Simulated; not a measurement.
# Hf7O16 at 3 levels of theory: results, times and hardware

The system is a supercell of composition Hf7O16 with a charge of −1 per cell. A run at the HSE06 level (23 atoms, 1×1×1 shifted k mesh) finished in 33 s, on one NVIDIA H100 GPU and 2 threads of an AMD EPYC 7R13 (Zen 3), building on an earlier run. Every run below took under a minute.

Cell: 23 atoms, edges of 7.192, 7.352 and 7.330 Å, angles of 58.7°, 60.8° and 60.5°, 11.91 Å³ per atom. Single points with forces, run with an electronic-structure code. Settings: a 1×1×1 shifted k mesh; spin-polarised; total moment held. Each one ran with one NVIDIA H100 GPU and 2 threads of an AMD EPYC 7R13 (Zen 3).

| Method | Basis | Gap (eV) | Largest force (eV/Å) | Net moment (μB) | Wall time | Notes |
| --- | --- | --- | --- | --- | --- | --- |
| PBE | PAW (an earlier set), 550 eV | 0.42 | 0.016 | 3.00 | 6.5 s |  |
| r²SCAN | PAW (an earlier set), 500 eV | 0.76 | 0.762 | 3.00 | 5.7 s |  |
| HSE06 | PAW (an earlier set), 420 eV | 1.93 | 1.391 | 3.00 | 33 s | started from an earlier run; also populations, field gradients and analysis of states |

No ratio to PBE is drawn for r²SCAN or HSE06, since the runs differ in settings. At one k point in this cell, the results of HSE06 may be off.

Times are wall-clock times, each measured once on a host shared with other jobs, which makes it rough. Other jobs may have used the GPU too. The times of the program are those of a development build of December 2026. With spin, its times can include a search for a lower state. Gaps lie between the cell's highest filled and lowest empty level on the k mesh. The 1×1×1 mesh is coarse, and a denser one would cost more. The results hold for the settings shown, and need not be converged.
